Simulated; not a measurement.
P9: results and run times by method

P9 has 9 atoms, and is taken here with a charge of +1 and with spin multiplicity 1. A run at the CCSD(T)/def2-SVP level (162 basis functions) took 13 s, on 4 threads of an Intel Xeon 6975P-C (Granite Rapids), building on an earlier run.

Neighbour distances: P–P 2.11 to 2.35 Å. Single points, run with an electronic-structure code. Settings: no search from other starts; started from an earlier run. Each run used 4 threads of an Intel Xeon 6975P-C (Granite Rapids).

Method      Basis                      Energy (hartree)  Correlation energy (hartree)  HOMO–LUMO gap (eV)  Wall time  Notes
PBE-D4      def2-TZVP (333 functions)  −3070.77470       –                             1.19                4.7 s      also forces
r²SCAN-D4   def2-TZVP (333 functions)  −3071.88833       –                             1.31                8.0 s
PBE0-D4     def2-TZVP (333 functions)  −3070.98332       –                             2.58                14 s
r²SCAN0-D4  def2-TZVP (333 functions)  −3071.82360       –                             2.65                14 s
ωB97X-V     def2-TZVP (333 functions)  −3071.56231       –                             6.20                22 s
B2PLYP      def2-TZVP (333 functions)  −3070.98579       –                             –                   14 s       45 frozen orbitals
MP2         def2-TZVP (333 functions)  −3067.79884       −1.31325                      –                   11 s       45 frozen orbitals
CCSD(T)     def2-SVP (162 functions)   −3066.56486       −1.16654                      –                   13 s       45 frozen orbitals

No ratio to PBE-D4/def2-TZVP is drawn for the higher levels, since the runs differ in settings.

The CCSD(T)/def2-SVP run was launched with:
    dft run in.yaml --threads 4 --pin off --events-out ev --progress --plain --max-ram 4787MiB

Each time is the wall time of a single run on a host shared with other jobs, which makes it rough. The program was a development build of December 2026, and later builds may differ in speed. The results hold for the settings shown, and need not be converged.
